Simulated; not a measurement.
# What BLYP and CCSD(T) cost for C7H12O3

C7H12O3 (SMILES COC(=O)CC(=O)C(C)C) has 22 atoms, and is taken here as neutral and with spin multiplicity 1. A run at the CCSD(T)/def2-TZVPP level (478 basis functions) finished in 83 s, on one NVIDIA H100 GPU and 4 threads of an AMD EPYC 7R13 (Zen 3).

Neighbour distances: C–O 1.20 to 1.43 Å, C–C 1.51 to 1.53 Å, C–H 1.09 to 1.10 Å. Single points, computed with an electronic-structure code. Each run used one NVIDIA H100 GPU and 4 threads of an AMD EPYC 7R13 (Zen 3).

| Method | Basis | Energy (hartree) | Correlation energy (hartree) | HOMO–LUMO gap (eV) | Dipole (D) | Wall time | Notes |
| --- | --- | --- | --- | --- | --- | --- | --- |
| BLYP-D4 | def2-TZVPP (478 functions) | −499.72089 | – | 3.88 | – | 3.6 s |  |
| revPBE-D4 | def2-TZVPP (478 functions) | −499.75976 | – | 3.87 | – | 4.7 s |  |
| B97M-V | def2-TZVPP (478 functions) | −499.79927 | – | 4.63 | – | 4.0 s |  |
| r²SCAN-D4 | def2-TZVPP (478 functions) | −499.58578 | – | 4.34 | 1.71 | 4.1 s | also forces |
| HSE06-D4 | def2-TZVPP (478 functions) | −499.26951 | – | 5.71 | – | 5.5 s |  |
| PBE0-D4 | def2-TZVPP (478 functions) | −499.29708 | – | 6.50 | – | 3.5 s |  |
| r²SCANh-D4 | def2-TZVPP (478 functions) | −499.55933 | – | 5.33 | – | 4.1 s |  |
| B2PLYP | def2-TZVPP (478 functions) | −499.45698 | – | – | – | 9.0 s | 10 frozen orbitals |
| MP2 | def2-QZVPP (930 functions) | −498.88400 | −1.99496 | – | – | 8.5 s | 10 frozen orbitals |
| RPA@PBE | def2-TZVPP (478 functions) | −499.73057 | −2.97821 | – | – | 8.0 s | 10 frozen orbitals |
| CCSD(T) | def2-TZVPP (478 functions) | −498.86975 | −2.00310 | – | – | 83 s | 10 frozen orbitals |

No ratio to BLYP-D4/def2-TZVPP is drawn for the higher levels, because of different settings or a GPU on a shared host.

The CCSD(T)/def2-TZVPP run was launched with `dft run in.yaml --threads 4 --pin off --events-out ev --progress --plain --max-ram 66560MiB --backend cuda --devices 0, --max-vram 37GiB`.

Times are wall-clock times, each measured once on a host shared with other jobs, which makes it rough. Other jobs may have used the GPU too. The times of the program are those of a development build of December 2026. Unless noted, its times include a search for a lower state from other starts. The results hold for the settings shown, and need not be converged.
